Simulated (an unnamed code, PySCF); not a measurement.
# CH6Cl2GeSi: results and run times by method

CH6Cl2GeSi (SMILES ClC[SiH](Cl)[GeH3]) has 11 atoms, and is taken here as neutral and with spin multiplicity 1. A run at the CCSD(T)/def2-SVP level (130 basis functions) finished in 23 s in the unnamed code, on 2 threads of an Intel Xeon at 2.7 GHz.

Neighbour distances include: Ge–Si 2.38 Å, Si–Cl 2.08 Å, C–Cl 1.79 Å, Si–C 1.89 Å. NMR calculations, run with PySCF 2.14.0 (with in-house routines). Settings: pcSseg-1 (160 functions); density fitting. Each run used 1 thread of an Arm Neoverse V2.

| Method | Mean C shielding (ppm) | Mean H shielding (ppm) | HOMO–LUMO gap (eV) |
| --- | --- | --- | --- |
| KT2 | 147.9 | 27.38 | 5.62 |
| PBE | 143.9 | 27.38 | 5.66 |
| B3LYP | 143.3 | 27.67 | 7.43 |
| LC-ωPBE | 158.3 | 27.69 | 12.67 |
| PBE0 | 150.3 | 27.51 | 7.81 |

Another geometry was used too. Neighbour distances include: Ge–Si 2.39 Å, Si–Cl 2.10 Å, C–Cl 1.81 Å, Si–C 1.89 Å. Single points, run with the unnamed code. Each run used 2 threads of an Intel Xeon at 2.7 GHz.

| Method | Basis | Energy (hartree) | Correlation energy (hartree) | Wall time | Notes |
| --- | --- | --- | --- | --- | --- |
| MP2 | def2-TZVPP (289 functions) | −3325.70339 | −0.93586 | 17 s | 25 frozen orbitals |
| CCSD(T) | def2-SVP (130 functions) | −3324.85630 | −0.81888 | 23 s | 25 frozen orbitals |

No ratio is drawn from the two times, since the runs differ in settings.

Another geometry was used too. Neighbour distances include: Ge–Si 2.33 Å, Si–Cl 2.01 Å, C–Cl 1.78 Å, Si–C 1.92 Å. Single point, computed with the unnamed code. Settings: def2-SVP (130 functions); no search from other starts. r²SCAN-D4 took 2.9 s on 2 threads of an Intel Xeon at 2.7 GHz. Result: energy −3327.86923 hartree.

The CCSD(T)/def2-SVP run was launched with `dft run input.yaml --threads 2 --pin off --max-ram 4350MiB --events-out events.jsonl --progress --plain --runs-dir runs`.

Times are wall-clock times, each measured once on a host shared with other jobs, which makes it rough. The unnamed code was a development build of December 2026, and later builds may differ in speed. Unless noted, its times include a search for a lower state from other starts. Results belong to these settings; their convergence is not shown here.
